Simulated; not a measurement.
# Cu3F4: results and run times by method

Cu3F4 has 7 atoms, and is taken here as neutral and with spin multiplicity 2. A run at the RPA@PBE/def2-TZVP level (259 basis functions) needed 30 s, on 4 threads of an Arm Neoverse V1, building on an earlier run.

Neighbour distances: Cu–Cu 2.43 to 2.49 Å, Cu–F 1.87 to 2.00 Å. Single points, run with an electronic-structure code. Settings: def2-TZVP (259 functions); unrestricted; no search from other starts; started from an earlier run. Hardware for each run: 4 threads of an Arm Neoverse V1.

| Method | Energy (hartree) | Correlation energy (hartree) | Dipole (D) | Wall time | Notes |
| --- | --- | --- | --- | --- | --- |
| PBE-D4 | −5320.17946 | – | 0.47 | 16 s | also forces |
| r²SCAN-D4 | −5321.09071 | – | – | 25 s |  |
| PBE0-D4 | −5320.13839 | – | – | 27 s |  |
| r²SCANh-D4 | −5320.99126 | – | – | 34 s |  |
| MP2 | −5317.11437 | −2.23303 | – | 43 s | 31 frozen orbitals |
| RPA@PBE | −5317.75567 | −3.17882 | – | 30 s | 31 frozen orbitals |

No ratio to PBE-D4 is drawn for the higher levels, since the runs differ in settings.

The RPA@PBE run was launched with `dft run in.yaml --threads 4 --pin off --events-out ev --progress --plain --max-ram 4787MiB`.

Each time is the wall time of a single run on a shared host, where other jobs can slow it. The times of the program are those of a development build of December 2026. The results hold for the settings shown, and need not be converged.
